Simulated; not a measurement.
What PBE and CCSD(T) cost for C2H5F3Si

C2H5F3Si (SMILES CC(F)(F)[SiH2]F) has 11 atoms, and is taken here as neutral and with spin multiplicity 1. A run at the CCSD(T)/def2-TZVPP level (267 basis functions) took 5.6 min, on 4 threads of an Arm Neoverse V1. Every run below took under ten minutes.

Neighbour distances include: Si–F 1.60 Å, Si–C 1.92 Å, C–F 1.37 to 1.38 Å, C–C 1.50 Å. Single points, computed with an electronic-structure code. Each run used 4 threads of an Arm Neoverse V1.

Method     Basis                       Energy (hartree)  Correlation energy (hartree)  HOMO–LUMO gap (eV)  Dipole (D)  Wall time  Notes
PBE-D4     def2-TZVPP (267 functions)  −667.94325        –                             6.07                1.46        2.9 s      also forces
r²SCAN-D4  def2-TZVPP (267 functions)  −668.28547        –                             6.80                1.53        6.0 s      also forces
B3LYP-D4   def2-TZVPP (267 functions)  −668.51737        –                             8.10                1.58        5.5 s      also forces
PBE0-D4    def2-TZVPP (267 functions)  −667.98079        –                             8.53                –           3.5 s
ωB97X-V    def2-TZVPP (267 functions)  −668.31323        –                             13.03               –           9.0 s
B2PLYP     def2-TZVPP (267 functions)  −668.12912        –                             –                   –           6.5 s      10 frozen orbitals
MP2        def2-QZVPP (505 functions)  −667.47172        −1.30947                      –                   –           26 s       10 frozen orbitals
CCSD(T)    def2-TZVPP (267 functions)  −667.41448        −1.27849                      –                   –           5.6 min    10 frozen orbitals

At the same numerical settings on the same kind of machine, r²SCAN-D4/def2-TZVPP took about 2.1 times as long as PBE-D4/def2-TZVPP, and B3LYP-D4/def2-TZVPP about 1.9 times. No ratio to PBE-D4/def2-TZVPP is drawn for the other higher levels, since the runs differ in settings.

The CCSD(T)/def2-TZVPP run was launched with:
    dft run in.yaml --threads 4 --pin off --events-out ev --progress --plain --max-ram 10444MiB

Times are wall-clock times, each measured once on a shared host, where other jobs can slow it. The program was a development build of December 2026, and later builds may differ in speed. Unless noted, its times include a search for a lower state from other starts. The results hold for the settings shown, and need not be converged.
